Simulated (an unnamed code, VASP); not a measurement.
Timings for BSi30: PBE, PBE0 and more

The system is a supercell of composition BSi30. A run at the PBE0 level (31 atoms, 1×1×1 k mesh) finished in 2.2 min in VASP, on one NVIDIA H100 GPU and 1 MPI rank on an AMD EPYC 7R13 (Zen 3).

Cell: 31 atoms, edges of 9.474 Å, angles of 109.5°, 21.12 Å³ per atom. Single points with forces, stress and populations, computed with VASP 6.6.1. Settings: plane waves to 420 eV with PAW (B, Si); a 1×1×1 k mesh; spin-polarised; total moment held.

Method  Pressure (GPa)  Largest force (eV/Å)  Net moment (μB)  Wall time  Hardware                                                 Notes
PBE     −2.3            0.026                 1.00             3.8 min    1 MPI rank, Intel Xeon Platinum 8481C (Sapphire Rapids)
PBE0    −4.5            0.181                 1.00             2.2 min    1 × NVIDIA H100 + 1 MPI rank, AMD EPYC 7R13 (Zen 3)      PRECFOCK = Fast

No cost ratio is given, since the runs differ in hardware and settings. The time of PBE0 includes a first step with PBE, which took 37 s. A busy host probably lengthened the run of PBE0.

Cell: 31 atoms, edges of 9.474 Å, angles of 109.5°, 21.12 Å³ per atom. Its atoms' positions may differ from those above. Single points with forces, computed with the unnamed code. Settings: a 1×1×1 shifted k mesh; spin-polarised; total moment held.

Method  Basis                         Gap (eV)  Largest force (eV/Å)  Net moment (μB)  Hardware
PBE     PAW (an earlier set), 550 eV  0.15      0.010                 1.00             8 threads, Arm Neoverse V1
r²SCAN  PAW (an earlier set), 500 eV  0.38      0.152                 1.00             8 threads, Arm Neoverse V1
r²SCAN  PAW, 500 eV                   0.38      0.152                 1.00             1 × NVIDIA H100 + 2 threads, AMD EPYC 7R13 (Zen 3)

No ratio to PBE is drawn for r²SCAN (CPU) or r²SCAN (GPU), since the runs differ in hardware or settings.

Each step of the PBE0 run was launched with:
    mpirun -np 1 vasp_gam > vasp.out

Times are wall-clock times, each measured once on a shared host, where other jobs can slow it. Other jobs may have used the GPU too. Gaps lie between the cell's highest filled and lowest empty level on the k mesh. The 1×1×1 mesh is coarse, and a denser one would cost more. Results belong to these settings; their convergence is not shown here.
